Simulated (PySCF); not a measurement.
# How long does ωB97X take for C4H10NO?

C4H10NO (SMILES CC([O-])N(C)C) has 16 atoms, and is taken here with a charge of −1 and with spin multiplicity 1. A run at the ωB97X-D3(BJ)/ma-def2-TZVP level (270 basis functions) took 22 s in PySCF, on 1 thread of an Arm Neoverse V2.

Neighbour distances: C–O 1.30 Å, C–N 1.43 to 1.54 Å, C–C 1.55 Å, C–H 1.10 to 1.16 Å. Single points, computed with PySCF 2.14.0 (with in-house routines). Settings: density fitting. Each run used 1 thread of an Arm Neoverse V2.
- PBE-D3(BJ) (def2-SV(P), 104 functions): 8.6 s; energy −287.79967 hartree, HOMO–LUMO gap 3.13 eV
- B97-2 (ma-def2-SVP, 158 functions): 7.1 s; energy −288.10244 hartree, HOMO–LUMO gap 3.70 eV
- ωB97X-D3(BJ) (ma-def2-TZVP, 270 functions): 22 s; energy −288.64059 hartree, HOMO–LUMO gap 6.65 eV

No ratio to PBE-D3(BJ)/def2-SV(P) is drawn for B97-2/ma-def2-SVP or ωB97X-D3(BJ)/ma-def2-TZVP, since the runs differ in settings. The highest filled level lies above zero in at least one run, where the extra charge is then held only by the finite basis.

Times are wall-clock times, each measured once on a host shared with other jobs, which makes it rough. The results hold for the settings shown, and need not be converged.
